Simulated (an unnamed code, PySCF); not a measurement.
Timings for C4H2F2N2: r²SCAN and more

C4H2F2N2 (SMILES Fc1ccc(F)nn1) has 10 atoms, and is taken here as neutral and with spin multiplicity 1. A run at the ωB97X-D3(BJ)/ma-def2-TZVP level (292 basis functions) finished in PySCF.

Neighbour distances include: C–F 1.33 Å, N–N 1.30 Å, C–N 1.31 Å, C–C 1.38 to 1.40 Å. Single points, computed with the unnamed code. Hardware for each run: 2 threads of an Intel Xeon at 2.7 GHz.

Method     Basis                     Energy (hartree)  Wall time  Notes
r²SCAN-D4  def2-SVP (122 functions)  −462.19263        3.9 s      no search from other starts
HF         STO-3G (42 functions)     −454.27412        0.55 s

No ratio is drawn from the two times, since the runs differ in settings.

Another geometry was used too. Neighbour distances include: C–F 1.28 Å, N–N 1.22 Å, C–N 1.32 Å, C–C 1.38 to 1.41 Å. Single point, run with PySCF 2.14.0 (with in-house routines). Settings: ma-def2-TZVP (292 functions); density fitting; ωB97X-D3(BJ). Result: energy −463.03607 hartree, HOMO–LUMO gap 9.49 eV, dipole 4.25 D.

The r²SCAN-D4/def2-SVP run was launched with:
    dft run input.yaml --threads 2 --pin off --max-ram 4350MiB --events-out events.jsonl --progress --plain --runs-dir runs

Times are wall-clock times, each measured once on a shared host, where other jobs can slow it. The times of the unnamed code are those of a development build of December 2026. Unless noted, its times include a search for a lower state from other starts. The results hold for the settings shown, and need not be converged.
